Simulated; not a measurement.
# Nb3Ga: results and run times by method

The system is a crystal of composition Nb3Ga. A run at the r²SCAN level (8 atoms, 7×7×7 k mesh) finished in 58 s, on 2 threads of an Arm Neoverse V1. Every run below took under five minutes.

Cell: 8 atoms, space group Pm-3n, edges of 5.164 Å, angles of 90°, 17.21 Å³ per atom. Single points with forces and stress, run with an electronic-structure code. Settings: no spin polarisation.
- PBE (plane waves to 420 eV with PAW; 4×4×4 mesh): 5.9 s on 1 thread of an Arm Neoverse V1; no gap, pressure 1.1 GPa
- r²SCAN (plane waves to 500 eV with PAW (an earlier set); 7×7×7 mesh; also bands on a path, DOS, Bader charges, populations and fields on a grid): 58 s on 2 threads of an Arm Neoverse V1; no gap, pressure 0.2 GPa
- r²SCAN (plane waves to 500 eV with PAW; 8×8×8 mesh; also Bader charges and fields on a grid): 66 s on 2 threads of an Arm Neoverse N1; no gap, pressure −0.3 GPa

No ratio to PBE is drawn for r²SCAN (7×7×7 mesh) or r²SCAN (8×8×8 mesh), since the runs differ in hardware and settings.

The r²SCAN (7×7×7 mesh) run was launched with `dft run input.yaml --threads 2 --pin off --max-ram 5632MiB --backend cpu --events-out ev --progress --plain --runs-dir out`.

Each time is the wall time of a single run on a shared host, where other jobs can slow it. The times of the program are those of a development build of December 2026. The results hold for the settings shown, and need not be converged.
